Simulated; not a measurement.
# What PBE and CCSD(T) cost for CH3Ga

CH3Ga has 5 atoms, and is taken here as neutral and with spin multiplicity 1. A run at the CCSD(T)/cc-pVTZ level (115 basis functions) took 16 s, on 1 thread of an AMD EPYC 7R13 (Zen 3). Every run below took under a minute.

Neighbour distances: Ga–C 1.77 Å, Ga–H 1.53 Å, C–H 1.08 Å. Single points, run with an electronic-structure code.

| Method | Basis | Energy (hartree) | Correlation energy (hartree) | Dipole (D) | Wall time | Hardware | Notes |
| --- | --- | --- | --- | --- | --- | --- | --- |
| LDA | cc-pVTZ (115 functions) | −1961.31134 | – | – | 1.2 s | 1 thread, AMD EPYC 7R13 (Zen 3) | unrestricted |
| PBE | cc-pVTZ (115 functions) | −1964.37693 | – | – | 2.2 s | 1 thread, AMD EPYC 7R13 (Zen 3) | unrestricted |
| r²SCAN | cc-pVTZ (115 functions) | −1964.68791 | – | 1.71 | 6.0 s | 1 thread, AMD EPYC 7R13 (Zen 3) | unrestricted; also forces |
| HF | cc-pVTZ (115 functions) | −1962.81750 | – | – | 6.5 s | 1 thread, AMD EPYC 7R13 (Zen 3) | unrestricted |
| B3LYP | cc-pVTZ (115 functions) | −1964.78198 | – | – | 3.3 s | 1 thread, AMD EPYC 7R13 (Zen 3) | unrestricted |
| PBE0 | cc-pVTZ (115 functions) | −1964.41944 | – | 1.88 | 4.0 s | 1 thread, AMD EPYC 7R13 (Zen 3) | unrestricted; also forces |
| ωB97M-V | cc-pVTZ (115 functions) | −1964.59312 | – | 2.00 | 11 s | 1 thread, AMD EPYC 7R13 (Zen 3) | unrestricted; also forces |
| B2PLYP | cc-pVTZ (115 functions) | −1964.27180 | – | – | 12 s | 1 thread, AMD EPYC 7R13 (Zen 3) | 15 frozen orbitals; unrestricted |
| RPA@PBE | cc-pVTZ (115 functions) | −1963.22777 | −0.44476 | – | 3.7 s | 1 thread, AMD EPYC 7R13 (Zen 3) | 15 frozen orbitals; unrestricted |
| CCSD(T) | cc-pVTZ (115 functions) | −1963.09833 | −0.28194 | – | 16 s | 1 thread, AMD EPYC 7R13 (Zen 3) | 15 frozen orbitals; also forces |
| CCSDT(Q) | cc-pVDZ (56 functions) | −1962.97389 | −0.24259 | – | 8.0 s | 1 thread, AMD EPYC 7R13 (Zen 3) | 15 frozen orbitals |
| CCSDTQ | cc-pVDZ (56 functions) | −1962.97381 | −0.24250 | – | 21 s | 1 × NVIDIA H100 + 2 threads, AMD EPYC 7R13 (Zen 3) | 15 frozen orbitals |

No ratio to PBE/cc-pVTZ is drawn for the higher levels, because of different hardware or settings or searches for a lower state. ⟨S²⟩ of the unrestricted determinant reaches 0.24, against 0.00 for a pure spin state.

Neighbour distances: Ga–C 1.77 Å, Ga–H 1.53 Å, C–H 1.08 Å. The geometry need not be a minimum. Single points, computed with an electronic-structure code. Each run used 4 threads of a virtual AMD Turin.

| Method | Basis | Energy (hartree) | Correlation energy (hartree) | Wall time | Notes |
| --- | --- | --- | --- | --- | --- |
| PBE-D4 | def2-TZVPP (121 functions) | −1964.34721 | – | 0.70 s |  |
| MP2 | def2-QZVPP (236 functions) | −1963.48494 | −0.66181 | 4.0 s | 10 frozen orbitals |

No ratio is drawn from the two times, since the runs differ in settings.

The CCSD(T)/cc-pVTZ run was launched with `dft run in.yaml --threads 1 --pin off --events-out ev --progress --plain --max-ram 4096MiB --backend cpu`.

Times are wall-clock times, each measured once on a shared host, where other jobs can slow it. Other jobs may have used the GPU too. The program was a development build of December 2026, and later builds may differ in speed. Unless noted, its times include a search for a lower state from other starts. Results belong to these settings; their convergence is not shown here.
